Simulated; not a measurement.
The cost of calculations on CHBCuSe

CHBCuSe (SMILES [Cu][B]1C=[Se+]1) has 5 atoms, and is taken here with a charge of +1 and with spin multiplicity 1. A run at the CCSD(T)/def2-TZVP level (161 basis functions) finished in 96 s, on 2 threads of an Arm Neoverse V2. Every run below took under five minutes.

Neighbour distances include: C–Se 1.78 Å, B–Se 2.07 Å, Cu–B 1.92 Å, B–C 1.49 Å. Single points, run with an electronic-structure code. Each run used 2 threads of an Arm Neoverse V2.

Method   Basis                       Energy (hartree)  Correlation energy (hartree)  HOMO–LUMO gap (eV)  Wall time  Notes
PBE0     def2-TZVPD (188 functions)  −4104.72396       –                             3.00                7.5 s      also forces
CCSD(T)  def2-TZVP (161 functions)   −4102.76426       −1.13400                      –                   96 s       16 frozen orbitals

No ratio is drawn from the two times, since the runs differ in settings.

Another geometry was used too. Neighbour distances include: C–Se 1.77 Å, B–Se 1.98 Å, Cu–B 1.98 Å, B–C 1.48 Å. Single point, computed with an electronic-structure code. Settings: def2-SVP (96 functions); no search from other starts. r²SCAN-D4 took 1.6 s on 2 threads of an Arm Neoverse V2. Result: energy −4104.66760 hartree.

The CCSD(T)/def2-TZVP run was launched with:
    dft run input.yaml --threads 2 --pin off --max-ram 4350MiB --events-out events.jsonl --progress --plain --runs-dir runs

Times are wall-clock times, each measured once on a host shared with other jobs, which makes it rough. The program was a development build of December 2026, and later builds may differ in speed. Unless noted, its times include a search for a lower state from other starts. Results belong to these settings; their convergence is not shown here.
